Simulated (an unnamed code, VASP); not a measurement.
# How long does r²SCAN take for TiHgS3?

The system is a crystal of composition TiHgS3. A relaxation of cell and atoms at the r²SCAN+rVV10 level (5 atoms, 4×4×4 k mesh) needed 53 min in VASP, with 1 MPI rank on an AMD EPYC (Zen 5).

Starting cell: 5 atoms, space group R3m, edges of 5.325 Å, angles of 82.4°, 29.46 Å³ per atom. Relaxation of cell and atoms, run with VASP 6.6.1. Settings: plane waves to 550 eV with PAW (Hg, S, Ti_sv); a 4×4×4 k mesh; no spin polarisation. r²SCAN+rVV10 took 53 min with 1 MPI rank on an AMD EPYC (Zen 5). Result: relaxed volume 30.27 Å³/atom, no gap.

The time of r²SCAN+rVV10 includes a first relaxation with PBE, which took 7.2 min.

Starting cell: 5 atoms, space group R3m, edges of 5.169 Å, angles of 89.8°, 27.62 Å³ per atom. Relaxation of cell and atoms, computed with the unnamed code. Further output: fields on a grid. Settings: plane waves to 420 eV with PAW; a 4×4×4 k mesh; no spin polarisation; PBEsol. Result: relaxed volume 29.46 Å³/atom, no gap.

Each step of the r²SCAN+rVV10 run was launched with `mpirun -np 1 vasp_std > vasp.out`.

Times are wall-clock times, each measured once on a shared host, where other jobs can slow it. The unnamed code was a development build of December 2026. Results belong to these settings; their convergence is not shown here.
